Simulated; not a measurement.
# BSiPNH8 at 2 levels of theory: results, times and hardware

BSiPNH8 (SMILES BN([SiH3])[PH3+]) has 12 atoms, and is taken here with a charge of +1 and with spin multiplicity 1. A run at the r²SCAN-D4/def2-SVP level (104 basis functions) needed 1.8 s, on 2 threads of an Intel Xeon Platinum 8259CL (Cascade Lake).

Neighbour distances include: P–N 1.64 Å, Si–N 1.85 Å, B–N 1.43 Å, P–H 1.37 to 1.38 Å. Single points, run with an electronic-structure code. Hardware for each run: 2 threads of an Intel Xeon Platinum 8259CL (Cascade Lake).

| Method | Basis | Energy (hartree) | HOMO–LUMO gap (eV) | Wall time | Notes |
| --- | --- | --- | --- | --- | --- |
| r²SCAN-D4 | def2-SVP (104 functions) | −714.63916 | 6.45 | 1.8 s | no search from other starts |
| HF | STO-3G (36 functions) | −705.15797 | – | 0.22 s |  |

No cost ratio is given, since the runs differ in settings.

The r²SCAN-D4/def2-SVP run was launched with `dft run input.yaml --threads 2 --pin off --max-ram 4350MiB --events-out events.jsonl --progress --plain --runs-dir runs`.

Each time is the wall time of a single run on a host shared with other jobs, which makes it rough. The times of the program are those of a development build of December 2026. Unless noted, its times include a search for a lower state from other starts. Results belong to these settings; their convergence is not shown here.
